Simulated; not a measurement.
# What PBE and CCSD(T) cost for CH2BS

CH2BS has 5 atoms, and is taken here as neutral and with spin multiplicity 2. A run at the CCSD(T)/def2-TZVPP level (132 basis functions) needed 11 s, on 2 threads of an Arm Neoverse V2. Every run below took under a minute.

Neighbour distances: B–S 1.62 Å, B–C 1.47 Å, C–H 1.08 Å. Single points, computed with an electronic-structure code. Settings: def2-TZVPP (132 functions); unrestricted. Each run used 2 threads of an Arm Neoverse V2.

| Method | Energy (hartree) | Correlation energy (hartree) | Wall time | Notes |
| --- | --- | --- | --- | --- |
| PBE-D4 | −462.09947 | – | 1.4 s |  |
| r²SCAN-D4 | −462.29839 | – | 3.6 s |  |
| B3LYP-D4 | −462.39299 | – | 1.9 s |  |
| PBE0-D4 | −462.13939 | – | 1.9 s |  |
| ωB97M-V | −462.30683 | – | 7.0 s |  |
| CCSD(T) | −461.72882 | −0.45013 | 11 s | 7 frozen orbitals |

No ratio to PBE-D4 is drawn for the higher levels, because of different settings or searches for a lower state.

The CCSD(T) run was launched with `dft run in.yaml --threads 2 --pin off --events-out ev --progress --plain --max-ram 4352MiB`.

Each time is the wall time of a single run on a host shared with other jobs, which makes it rough. The times of the program are those of a development build of December 2026. Unless noted, its times include a search for a lower state from other starts. Results belong to these settings; their convergence is not shown here.
